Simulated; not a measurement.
# What LDA and CCSD(T) cost for Cu2Cl2

Cu2Cl2 has 4 atoms, and is taken here as neutral and with spin multiplicity 1. A run at the CCSD(T)/def2-TZVPP level (212 basis functions) needed 84 s, on 4 threads of an Arm Neoverse V1, building on an earlier run. Every run below took under five minutes.

Neighbour distances: Cu–Cu 2.28 Å, Cu–Cl 2.26 Å. Single points, run with an electronic-structure code. Settings: no search from other starts. Hardware for each run: 4 threads of an Arm Neoverse V1.

| Method | Basis | Energy (hartree) | Correlation energy (hartree) | HOMO–LUMO gap (eV) | Wall time | Notes |
| --- | --- | --- | --- | --- | --- | --- |
| LDA | def2-TZVP (164 functions) | −4193.13981 | – | 2.63 | 0.95 s | started from an earlier run |
| BLYP-D4 | def2-TZVP (164 functions) | −4201.81421 | – | 2.52 | 1.7 s | started from an earlier run |
| r²SCAN-D4 | def2-TZVP (164 functions) | −4201.53642 | – | 2.97 | 4.9 s | started from an earlier run |
| HF | 6-31G (80 functions) | −4196.34688 | – | 11.33 | 0.55 s |  |
| LC-ωPBE | def2-TZVP (164 functions) | −4200.94995 | – | 9.94 | 2.4 s | started from an earlier run |
| PBE0-D4 | def2-TZVP (164 functions) | −4200.83199 | – | 5.23 | 3.1 s | started from an earlier run |
| ωB97M-V | def2-TZVP (164 functions) | −4201.40052 | – | 9.28 | 9.0 s | started from an earlier run |
| PBE-QIDH | def2-TZVP (164 functions) | −4200.09619 | – | – | 4.8 s | 28 frozen orbitals; started from an earlier run |
| MP2 | def2-TZVP (164 functions) | −4198.27242 | −1.23105 | – | 2.3 s | 28 frozen orbitals; started from an earlier run |
| RPA@PBE | def2-TZVP (164 functions) | −4198.57546 | −1.65266 | – | 3.5 s | 28 frozen orbitals; started from an earlier run |
| CCSD(T) | def2-TZVPP (212 functions) | −4198.39305 | −1.34943 | – | 84 s | 28 frozen orbitals; started from an earlier run |

No ratio to LDA/def2-TZVP is drawn for the higher levels, because of different settings or a start from an earlier run.

The CCSD(T)/def2-TZVPP run was launched with `dft run in.yaml --threads 4 --pin off --events-out ev --progress --plain --max-ram 3916MiB`.

Each time is the wall time of a single run on a shared host, where other jobs can slow it. The times of the program are those of a development build of December 2026. Results belong to these settings; their convergence is not shown here.
